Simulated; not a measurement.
# Timings for C2H8OSi2: PBE, CCSD(T) and more

C2H8OSi2 (SMILES O[Si]1([SiH3])CC1) has 13 atoms, and is taken here as neutral and with spin multiplicity 1. A run at the CCSD(T)/def2-TZVPP level (289 basis functions) finished in 3.1 min, on 4 threads of an Arm Neoverse V2.

Neighbour distances include: Si–Si 2.32 Å, Si–O 1.65 Å, Si–C 1.84 Å, C–C 1.56 Å. Single points, run with an electronic-structure code. Each run used 4 threads of an Arm Neoverse V2.

| Method | Basis | Energy (hartree) | Correlation energy (hartree) | HOMO–LUMO gap (eV) | Dipole (D) | Wall time | Notes |
| --- | --- | --- | --- | --- | --- | --- | --- |
| PBE-D4 | def2-TZVPP (289 functions) | −734.84022 | – | 4.65 | 1.30 | 2.8 s | also forces |
| r²SCAN-D4 | def2-TZVPP (289 functions) | −735.18885 | – | 5.24 | 1.32 | 5.0 s | also forces |
| B3LYP-D4 | def2-TZVPP (289 functions) | −735.38933 | – | 6.29 | 1.20 | 5.0 s | also forces |
| PBE0-D4 | def2-TZVPP (289 functions) | −734.91118 | – | 6.72 | – | 3.1 s |  |
| ωB97X-V | def2-TZVPP (289 functions) | −735.18671 | – | 11.06 | – | 8.0 s |  |
| B2PLYP | def2-TZVPP (289 functions) | −734.95520 | – | – | – | 6.0 s | 13 frozen orbitals |
| MP2 | def2-QZVPP (551 functions) | −734.12190 | −0.88655 | – | – | 25 s | 13 frozen orbitals |
| CCSD(T) | def2-TZVPP (289 functions) | −734.12504 | −0.91501 | – | – | 3.1 min | 13 frozen orbitals |

With matching settings and hardware, r²SCAN-D4/def2-TZVPP took about 1.8 times as long as PBE-D4/def2-TZVPP, and B3LYP-D4/def2-TZVPP about 1.8 times. No ratio to PBE-D4/def2-TZVPP is drawn for the other higher levels, since the runs differ in settings.

The CCSD(T)/def2-TZVPP run was launched with `dft run in.yaml --threads 4 --pin off --events-out ev --progress --plain --max-ram 10444MiB`.

Each time is the wall time of a single run on a host shared with other jobs, which makes it rough. The program was a development build of December 2026, and later builds may differ in speed. Unless noted, its times include a search for a lower state from other starts. The results hold for the settings shown, and need not be converged.
